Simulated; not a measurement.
# The cost of calculations on C3H8O

C3H8O has 12 atoms, and is taken here as neutral and with spin multiplicity 1. A run at the CCSD(T)/def2-TZVPP level (236 basis functions) needed 92 s, on 4 threads of an Arm Neoverse V1. Every run below took under five minutes.

Neighbour distances: C–C 1.33 to 1.49 Å, O–H 0.96 to 0.97 Å, C–H 1.08 to 1.09 Å. No bond of normal length joins H2O and C3H6, which come within 2.40 Å. The geometry need not be a minimum. Single points, run with an electronic-structure code. Each run used 4 threads of an Arm Neoverse V1.

| Method | Basis | Energy (hartree) | Correlation energy (hartree) | HOMO–LUMO gap (eV) | Wall time | Notes |
| --- | --- | --- | --- | --- | --- | --- |
| LDA | def2-TZVPP (236 functions) | −192.72555 | – | – | 0.90 s |  |
| PBE-D4 | def2-TZVPP (236 functions) | −194.16996 | – | – | 1.4 s |  |
| B97M-V | def2-TZVPP (236 functions) | −194.39428 | – | – | 6.0 s |  |
| r²SCAN-D4 | def2-TZVPP (236 functions) | −194.30153 | – | – | 2.8 s |  |
| HF | STO-3G (28 functions) | −190.62245 | – | – | 0.10 s |  |
| B3LYP-D4 | def2-TZVPP (236 functions) | −194.43961 | – | – | 1.6 s |  |
| PBE0-D4 | def2-TZVPP (236 functions) | −194.18913 | – | 7.79 | 1.8 s |  |
| ωB97M-V | def2-TZVPP (236 functions) | −194.31714 | – | – | 5.5 s |  |
| B2PLYP | def2-TZVPP (236 functions) | −194.25266 | – | – | 3.6 s | 4 frozen orbitals |
| MP2 | def2-QZVPP (468 functions) | −194.02017 | −0.82708 | – | 19 s | 4 frozen orbitals |
| RPA@PBE | def2-TZVPP (236 functions) | −194.41740 | −1.27066 | – | 4.1 s | 4 frozen orbitals |
| CCSD(T) | def2-TZVPP (236 functions) | −194.02653 | −0.84308 | – | 92 s | 4 frozen orbitals |

On like hardware and at like settings, B2PLYP/def2-TZVPP took about 2.5 times as long as PBE-D4/def2-TZVPP, RPA@PBE/def2-TZVPP about 2.9 times and CCSD(T)/def2-TZVPP about 66 times. No ratio to PBE-D4/def2-TZVPP is drawn for MP2/def2-QZVPP, since the runs differ in settings.

The CCSD(T)/def2-TZVPP run was launched with `dft run in.yaml --threads 4 --pin off --events-out ev --progress --plain --max-ram 9574MiB`.

Each time is the wall time of a single run on a host shared with other jobs, which makes it rough. The program was a development build of December 2026, and later builds may differ in speed. Unless noted, its times include a search for a lower state from other starts. The results hold for the settings shown, and need not be converged.
